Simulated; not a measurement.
# C3HFNa at 2 levels of theory: results, times and hardware

C3HFNa has 6 atoms, and is taken here as neutral and with spin multiplicity 2. A run at the r²SCAN-D4/def2-SVP level (76 basis functions) needed 3.3 s, on 2 threads of an Arm Neoverse V2. Every run below took under ten seconds.

Neighbour distances include: Na–F 2.12 Å, Na–C 2.20 to 2.47 Å, C–F 1.45 Å, C–C 1.32 to 1.61 Å. Single points, run with an electronic-structure code. Settings: unrestricted. Each one ran with 2 threads of an Arm Neoverse V2.

| Method | Basis | Energy (hartree) | Wall time | Notes |
| --- | --- | --- | --- | --- |
| r²SCAN-D4 | def2-SVP (76 functions) | −376.52567 | 3.3 s | no search from other starts |
| HF | STO-3G (30 functions) | −370.49737 | 0.14 s |  |

No ratio is drawn from the two times, since the runs differ in settings.

The r²SCAN-D4/def2-SVP run was launched with `dft run input.yaml --threads 2 --pin off --max-ram 4350MiB --events-out events.jsonl --progress --plain --runs-dir runs`.

Times are wall-clock times, each measured once on a shared host, where other jobs can slow it. The times of the program are those of a development build of December 2026. Unless noted, its times include a search for a lower state from other starts. Results belong to these settings; their convergence is not shown here.
